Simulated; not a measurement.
Timings for C2H10AlNO: HF and r²SCAN

C2H10AlNO has 15 atoms, and is taken here as neutral and with spin multiplicity 1. A run at the r²SCAN-D4/def2-SVP level (124 basis functions) took 2.1 s, on 2 threads of an Arm Neoverse V2. Every run below took under ten seconds.

Neighbour distances include: Al–O 1.64 Å, C–C 1.33 Å, Al–H 1.54 Å, O–H 0.95 Å. No bond of normal length joins C2H4, AlH3O and NH3, which come within 2.58 Å. Single points, run with an electronic-structure code. Each run used 2 threads of an Arm Neoverse V2.

Method     Basis                     Energy (hartree)  HOMO–LUMO gap (eV)  Wall time  Notes
r²SCAN-D4  def2-SVP (124 functions)  −454.23848        4.62                2.1 s      no search from other starts
HF         STO-3G (39 functions)     −447.11268        –                   0.16 s

No ratio is drawn from the two times, since the runs differ in settings.

The r²SCAN-D4/def2-SVP run was launched with:
    dft run input.yaml --threads 2 --pin off --max-ram 5220MiB --events-out events.jsonl --progress --plain --runs-dir runs

Each time is the wall time of a single run on a host shared with other jobs, which makes it rough. The program was a development build of December 2026, and later builds may differ in speed. Unless noted, its times include a search for a lower state from other starts. The results hold for the settings shown, and need not be converged.
